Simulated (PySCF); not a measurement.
# How long does PBE0 take for C6H14N2Si2?

C6H14N2Si2 (SMILES C[SiH2]N[SiH2]C1CCC1C#N) has 24 atoms, and is taken here as neutral and with spin multiplicity 1. An NMR calculation at the PBE0/pcSseg-1 level (254 basis functions) finished in 1.9 min in PySCF, on 1 thread of an Arm Neoverse N1.

Neighbour distances include: Si–N 1.74 to 1.75 Å, Si–C 1.87 to 1.89 Å, C–N 1.16 Å, C–C 1.45 to 1.56 Å. NMR calculations, computed with PySCF 2.14.0 (with in-house routines). Settings: pcSseg-1 (254 functions); density fitting. Each run used 1 thread of an Arm Neoverse N1.

| Method | Mean C shielding (ppm) | Mean H shielding (ppm) | HOMO–LUMO gap (eV) | Wall time | Notes |
| --- | --- | --- | --- | --- | --- |
| PBE0 | 144.6 | 28.81 | 7.39 | 1.9 min | continuum solvent, water |
| ωB97X-D | 145.5 | 29.09 | 11.20 | 2.4 min |  |

No ratio is drawn from the two times, since the runs differ in settings.

Each time is the wall time of a single run on a host shared with other jobs, which makes it rough. The results hold for the settings shown, and need not be converged.
